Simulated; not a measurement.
# K4H4 at 6 levels of theory: results, times and hardware

K4H4 has 8 atoms, and is taken here as neutral and with spin multiplicity 1. A run at the CCSD(T)/def2-TZVPP level (188 basis functions) finished in 67 s, on 4 threads of an Arm Neoverse V2, building on an earlier run. Every run below took under five minutes.

Neighbour distances: K–K 3.56 to 4.30 Å, K–H 2.47 to 2.79 Å. Single points, computed with an electronic-structure code. Settings: no search from other starts; started from an earlier run. Each one ran with 4 threads of an Arm Neoverse V2.
- PBE-D4 (def2-TZVP, 156 functions; also forces): 2.9 s; energy −2401.16545 hartree, HOMO–LUMO gap 1.99 eV, dipole 5.31 D
- r²SCAN-D4 (def2-TZVP, 156 functions): 6.0 s; energy −2401.89665 hartree, HOMO–LUMO gap 2.74 eV
- PBE0-D4 (def2-TZVP, 156 functions): 3.5 s; energy −2401.36115 hartree, HOMO–LUMO gap 3.45 eV
- r²SCANh-D4 (def2-TZVP, 156 functions): 6.5 s; energy −2401.89861 hartree, HOMO–LUMO gap 3.22 eV
- ωB97M-V (def2-TZVP, 156 functions): 14 s; energy −2401.93076 hartree, HOMO–LUMO gap 6.04 eV
- CCSD(T) (def2-TZVPP, 188 functions; 20 frozen orbitals): 67 s; energy −2399.70584 hartree, correlation energy −0.82443 hartree

No ratio to PBE-D4/def2-TZVP is drawn for the higher levels, since the runs differ in settings.

The CCSD(T)/def2-TZVPP run was launched with `dft run in.yaml --threads 4 --pin off --events-out ev --progress --plain --max-ram 3916MiB`.

Each time is the wall time of a single run on a host shared with other jobs, which makes it rough. The times of the program are those of a development build of December 2026. Results belong to these settings; their convergence is not shown here.
